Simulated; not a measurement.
# How long does CCSD(T) take for C2H6GeO?

C2H6GeO (SMILES [GeH3][CH]1CO1) has 10 atoms, and is taken here as neutral and with spin multiplicity 1. A run at the CCSD(T)/def2-TZVPP level (225 basis functions) needed 62 s, on 4 threads of an Intel Xeon Platinum 8488C (Sapphire Rapids). Every run below took under five minutes.

Neighbour distances include: Ge–C 1.96 Å, C–O 1.41 to 1.43 Å, C–C 1.46 Å, Ge–H 1.54 Å. Single points, run with an electronic-structure code. Hardware for each run: 4 threads of an Intel Xeon Platinum 8488C (Sapphire Rapids).

| Method | Basis | Energy (hartree) | Correlation energy (hartree) | HOMO–LUMO gap (eV) | Dipole (D) | Wall time | Notes |
| --- | --- | --- | --- | --- | --- | --- | --- |
| PBE-D4 | def2-TZVPP (225 functions) | −2231.54916 | – | 6.22 | 1.53 | 1.5 s | also forces |
| r²SCAN-D4 | def2-TZVPP (225 functions) | −2231.95341 | – | 6.96 | 1.61 | 2.5 s | also forces |
| PBE0-D4 | def2-TZVPP (225 functions) | −2231.61309 | – | 8.60 | – | 1.8 s |  |
| ωB97M-V | def2-TZVPP (225 functions) | −2231.86045 | – | 12.60 | 1.70 | 5.5 s | also forces |
| ωB97X-V | def2-TZVPP (225 functions) | −2231.81139 | – | 12.97 | – | 4.0 s |  |
| B2PLYP | def2-TZVPP (225 functions) | −2231.55215 | – | – | – | 3.1 s | 12 frozen orbitals |
| MP2 | def2-QZVPP (440 functions) | −2230.63860 | −1.13731 | – | – | 13 s | 12 frozen orbitals |
| CCSD(T) | def2-TZVPP (225 functions) | −2230.34692 | −0.89486 | – | – | 62 s | 12 frozen orbitals |

At the same numerical settings on the same kind of machine, r²SCAN-D4/def2-TZVPP took about 1.6 times as long as PBE-D4/def2-TZVPP, and ωB97M-V/def2-TZVPP about 3.7 times. No ratio to PBE-D4/def2-TZVPP is drawn for the other higher levels, since the runs differ in settings.

The CCSD(T)/def2-TZVPP run was launched with `dft run in.yaml --threads 4 --pin off --events-out ev --progress --plain --max-ram 10444MiB`.

Each time is the wall time of a single run on a shared host, where other jobs can slow it. The times of the program are those of a development build of December 2026. Unless noted, its times include a search for a lower state from other starts. The results hold for the settings shown, and need not be converged.
